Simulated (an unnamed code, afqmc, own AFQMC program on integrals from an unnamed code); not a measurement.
# CH8ClNOSi2: results and run times by method

CH8ClNOSi2 has 14 atoms, and is taken here as neutral and with spin multiplicity 1. A run at the CCSD(T)/def2-TZVPP level (331 basis functions) finished in 28 s in the unnamed code, on one NVIDIA H100 GPU and 1 thread of an AMD EPYC 7R13 (Zen 3).

Neighbour distances include: Si–Cl 2.10 Å, Si–O 1.65 to 1.66 Å, Si–N 1.71 Å, Si–C 1.85 Å. Single points, computed with the unnamed code. Each run used one NVIDIA H100 GPU and 1 thread of an AMD EPYC 7R13 (Zen 3).

| Method | Basis | Energy (hartree) | Correlation energy (hartree) | Wall time | Notes |
| --- | --- | --- | --- | --- | --- |
| PBE | def2-TZVP (252 functions) | −1211.68049 | – | 1.8 s | unrestricted |
| r²SCAN | def2-TZVP (252 functions) | −1212.21331 | – | 2.4 s | unrestricted |
| HF | def2-SVP (136 functions) | −1208.94368 | – | 2.1 s | unrestricted |
| B3LYP | def2-TZVP (252 functions) | −1212.44864 | – | 2.0 s | unrestricted |
| PBE0 | def2-TZVP (252 functions) | −1211.79252 | – | 2.3 s | unrestricted |
| ωB97M-V | def2-TZVP (252 functions) | −1212.25363 | – | 3.8 s | unrestricted |
| B2PLYP | def2-TZVP (252 functions) | −1211.87924 | – | 2.3 s | 18 frozen orbitals; unrestricted |
| MP2 | def2-QZVPP (621 functions) | −1210.71136 | −1.14306 | 16 s | 18 frozen orbitals |
| CCSD(T) | def2-TZVPP (331 functions) | −1210.69063 | −1.16243 | 28 s | 18 frozen orbitals |

No ratio to PBE/def2-TZVP is drawn for the higher levels, because of different settings or searches for a lower state.

The geometry is the same as above. Single point, run with afqmc (an in-house AFQMC program). Settings: def2-SVP (136 functions); 38 correlated electrons; integrals made beforehand. AFQMC/CISD (phaseless, with the CISD trial state; statistical error 0.50 millihartree) result: energy −1209.85580 hartree.

The CCSD(T)/def2-TZVPP run was launched with `dft run in.yaml --threads 1 --pin off --events-out ev --progress --plain --max-ram 24576MiB --backend cuda --devices 0, --max-vram 18GiB`.

Each time is the wall time of a single run on a host shared with other jobs, which makes it rough. Other jobs may have used the GPU too. The times of the unnamed code are those of a development build of December 2026. Unless noted, its times include a search for a lower state from other starts. Results belong to these settings; their convergence is not shown here.
